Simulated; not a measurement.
# CaWO3 at 3 levels of theory: results, times and hardware

The system is a crystal of composition CaWO3. A run at the r²SCAN level (5 atoms, 7×7×7 k mesh) took 84 s, on 2 threads of an Arm Neoverse V1. Every run below took under five minutes.

Cell: 5 atoms, space group Cm, edges of 4.099, 4.099 and 4.129 Å, angles of 91.1°, 91.1° and 86.8°, 13.85 Å³ per atom. Single points with forces and stress, run with an electronic-structure code. Settings: a 7×7×7 k mesh; no spin polarisation. Each one ran with 2 threads of an Arm Neoverse V1.

| Method | Basis | Gap (eV) | Pressure (GPa) | Largest force (eV/Å) | Wall time | Notes |
| --- | --- | --- | --- | --- | --- | --- |
| PBE | PAW, 420 eV | none | −13.2 | 1.132 | 9.5 s |  |
| PBEsol | PAW, 420 eV | none | −18.5 | 1.216 | 49 s | also DOS |
| r²SCAN | PAW, 500 eV | none | −17.3 | 1.204 | 84 s | also DOS and fields on a grid |

No ratio to PBE is drawn for r²SCAN, since the runs differ in settings. The forces show that the atoms are well away from equilibrium.

The r²SCAN run was launched with `dft run input.yaml --threads 2 --pin off --max-ram 5632MiB --backend cpu --events-out ev --progress --plain --runs-dir out`.

Times are wall-clock times, each measured once on a shared host, where other jobs can slow it. The times of the program are those of a development build of December 2026. Results belong to these settings; their convergence is not shown here.
